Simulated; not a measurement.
Timings for HfSiH3O4F3: PBE, CCSD(T) and more

HfSiH3O4F3 has 12 atoms, and is taken here as neutral and with spin multiplicity 1. A run at the CCSD(T)/def2-SVP level (151 basis functions) took 77 s, on 8 threads of an Arm Neoverse V1. Every run below took under five minutes.

Neighbour distances: Hf–O 1.92 to 1.99 Å, Si–F 1.60 Å, Si–O 1.60 Å, O–H 0.95 Å. Single points, computed with an electronic-structure code. Settings: core potential.

Method     Basis                     Energy (hartree)  Dipole (D)  Wall time  Hardware                                            Notes
PBE-D4     def2-TZVPP                −939.87234        4.66        2.4 s      1 × NVIDIA H100 + 2 threads, AMD EPYC 7R13 (Zen 3)  also forces
r²SCAN-D4  def2-TZVPP                −940.33593        4.68        2.7 s      1 × NVIDIA H100 + 2 threads, AMD EPYC 7R13 (Zen 3)  also forces
B3LYP-D4   def2-TZVPP                −940.64762        4.70        2.5 s      1 × NVIDIA H100 + 2 threads, AMD EPYC 7R13 (Zen 3)  also forces
PBE0-D4    def2-TZVPP                −939.85782        4.72        2.7 s      1 × NVIDIA H100 + 2 threads, AMD EPYC 7R13 (Zen 3)  also forces
ωB97M-V    def2-TZVPP                −940.35689        4.69        3.8 s      1 × NVIDIA H100 + 2 threads, AMD EPYC 7R13 (Zen 3)  also forces
PBE-QIDH   def2-TZVPP                −939.62499        –           2.6 s      1 × NVIDIA H100 + 2 threads, AMD EPYC 7R13 (Zen 3)
MP2        def2-TZVPP                −938.93043        –           1.9 s      1 × NVIDIA H100 + 2 threads, AMD EPYC 7R13 (Zen 3)
CCSD(T)    def2-SVP (151 functions)  −937.54552        –           77 s       8 threads, Arm Neoverse V1
CCSD(T)    def2-TZVPP                −938.99854        –           22 s       1 × NVIDIA H100 + 2 threads, AMD EPYC 7R13 (Zen 3)

No ratio to PBE-D4/def2-TZVPP is drawn for the higher levels, because of different hardware or settings or a GPU on a shared host.

The CCSD(T)/def2-SVP run was launched with:
    dft run input.yaml --threads 8 --pin off --max-ram 18432MiB --backend cpu --events-out ev --progress --plain --runs-dir out

Times are wall-clock times, each measured once on a host shared with other jobs, which makes it rough. Other jobs may have used the GPU too. The times of the program are those of a development build of December 2026. Unless noted, its times include a search for a lower state from other starts. Results belong to these settings; their convergence is not shown here.
